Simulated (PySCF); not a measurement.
# C2H11GeNSi2: results and run times by method

C2H11GeNSi2 (SMILES CN=C[SiH2][SiH2][GeH3]) has 17 atoms, and is taken here as neutral and with spin multiplicity 1. A TDDFT calculation at the B3LYP/def2-SVPD level (234 basis functions) finished in 36 s in PySCF, on 1 thread of an Arm Neoverse V2.

Neighbour distances include: Ge–Si 2.38 Å, Si–Si 2.35 Å, Si–C 1.92 Å, C–N 1.27 to 1.43 Å. TDDFT calculation with polarisability, run with PySCF 2.14.0 (with in-house routines). Settings: def2-SVPD (234 functions); density fitting; continuum solvent, chloroform. B3LYP (6 singlets) took 36 s on 1 thread of an Arm Neoverse V2. Result: lowest singlet excitation 4.07 eV, HOMO–LUMO gap 5.45 eV.

The geometry is the same as above. NMR calculation, run with PySCF 2.14.0 (with in-house routines). Settings: pcSseg-1 (195 functions); density fitting; continuum solvent, water. PBE0 took 25 s on 1 thread of an Arm Neoverse V2. Result: mean C shielding 68.7 ppm, mean H shielding 27.03 ppm, HOMO–LUMO gap 5.98 eV.

Each time is the wall time of a single run on a host shared with other jobs, which makes it rough. Results belong to these settings; their convergence is not shown here.
